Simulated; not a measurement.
# What r²SCAN and PBE0 cost for CBF3Ga

CBF3Ga has 6 atoms, and is taken here with a charge of +1 and with spin multiplicity 3, which need not be its ground state. A run at the PBE0/def2-TZVPD level (248 basis functions) finished in 18 s, on 1 thread of an Intel Xeon 6975P-C (Granite Rapids).

Neighbour distances: C–F 1.28 Å, B–F 1.29 to 1.36 Å, B–C 1.52 Å. No bond of normal length joins CBF3 and Ga, which come within 2.50 Å. Single points, run with an electronic-structure code. Settings: unrestricted. Each run used 1 thread of an Intel Xeon 6975P-C (Granite Rapids).
- r²SCAN-D4 (def2-SVP, 102 functions; no search from other starts): 5.1 s; energy −2286.38905 hartree
- HF (STO-3G, 43 functions): 19 s; energy −2256.69478 hartree

No ratio is drawn from the two times, since the runs differ in settings. ⟨S²⟩ of the unrestricted determinant reaches 2.64, against 2.00 for a pure spin state.

Another geometry was used too. Neighbour distances: C–F 1.28 Å, B–F 1.30 Å, B–C 1.61 Å. No bond of normal length joins CBF3 and Ga, which come within 2.49 Å. Single point, run with an electronic-structure code. Settings: def2-TZVPD (248 functions); unrestricted. PBE0 took 18 s on 1 thread of an Intel Xeon 6975P-C (Granite Rapids). Result: energy −2286.60799 hartree.

The PBE0/def2-TZVPD run was launched with `dft run input.yaml --threads 1 --pin off --max-ram 2610MiB --events-out events.jsonl --progress --plain --runs-dir runs`.

Times are wall-clock times, each measured once on a host shared with other jobs, which makes it rough. The program was a development build of December 2026, and later builds may differ in speed. Unless noted, its times include a search for a lower state from other starts. The results hold for the settings shown, and need not be converged.
